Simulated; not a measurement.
# The cost of calculations on C2H8SiZn

C2H8SiZn (SMILES C[CH2][ZnH-][SiH2+]) has 12 atoms, and is taken here as neutral and with spin multiplicity 1. A run at the r²SCAN-D4/def2-SVP level (117 basis functions) needed 2.8 s, on 2 threads of an Arm Neoverse V1.

Neighbour distances include: Zn–Si 2.52 Å, Zn–C 2.08 Å, C–C 1.53 Å, Zn–H 1.55 Å. Single points, run with an electronic-structure code. Each one ran with 2 threads of an Arm Neoverse V1.

| Method | Basis | Energy (hartree) | Wall time | Notes |
| --- | --- | --- | --- | --- |
| r²SCAN-D4 | def2-SVP (117 functions) | −2149.30305 | 2.8 s | no search from other starts |
| HF | STO-3G (45 functions) | −2122.17285 | 2.8 s |  |

No cost ratio is given, since the runs differ in settings.

The r²SCAN-D4/def2-SVP run was launched with `dft run input.yaml --threads 2 --pin off --max-ram 4350MiB --events-out events.jsonl --progress --plain --runs-dir runs`.

Times are wall-clock times, each measured once on a shared host, where other jobs can slow it. The program was a development build of December 2026, and later builds may differ in speed. Unless noted, its times include a search for a lower state from other starts. Results belong to these settings; their convergence is not shown here.
